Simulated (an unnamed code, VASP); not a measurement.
# In13Ga3As3P13 at 3 levels of theory: results, times and hardware

The system is a periodic cell of composition In13Ga3As3P13. A run at the HSE06 level (64 atoms, 1×1×1 k mesh) finished in 43 s in the unnamed code, on one NVIDIA GB300 GPU and 8 threads of an Arm Neoverse V2.

Cell: 64 atoms, space group P1, edges of 11.681 Å, angles of 90°, 24.91 Å³ per atom. Single points with forces, populations and analysis of states, run with the unnamed code. Settings: a 1×1×1 k mesh; no spin polarisation. Each one ran with one NVIDIA GB300 GPU and 8 threads of an Arm Neoverse V2.
- r²SCAN (plane waves to 500 eV with PAW): 7.4 s; gap 0.99 eV, largest force 0.046 eV/Å
- HSE06 (plane waves to 420 eV with PAW): 43 s; gap 1.38 eV, largest force 0.088 eV/Å

No cost ratio is given, since the runs differ in settings.

The cell is the same as above. Single points with forces and stress, computed with VASP 6.6.1. Settings: plane waves to 520 eV with PAW (As, Ga_d, In_d, P); no spin polarisation.
- PBEsol (1×1×1 shifted mesh; also fields on a grid): gap 1.68 eV, pressure 0.0 GPa, largest force 0.032 eV/Å
- r²SCAN (1×1×1 mesh): gap 0.99 eV, pressure 0.7 GPa, largest force 0.043 eV/Å

Each step of the r²SCAN (VASP) run was launched with `mpirun -np 1 vasp_gam > vasp.out`.

Each time is the wall time of a single run on a shared host, where other jobs can slow it. Other jobs may have used the GPU too. The unnamed code was a development build of December 2026, and later builds may differ in speed. Gaps are read on the k mesh, which can miss the band edges. The results hold for the settings shown, and need not be converged.
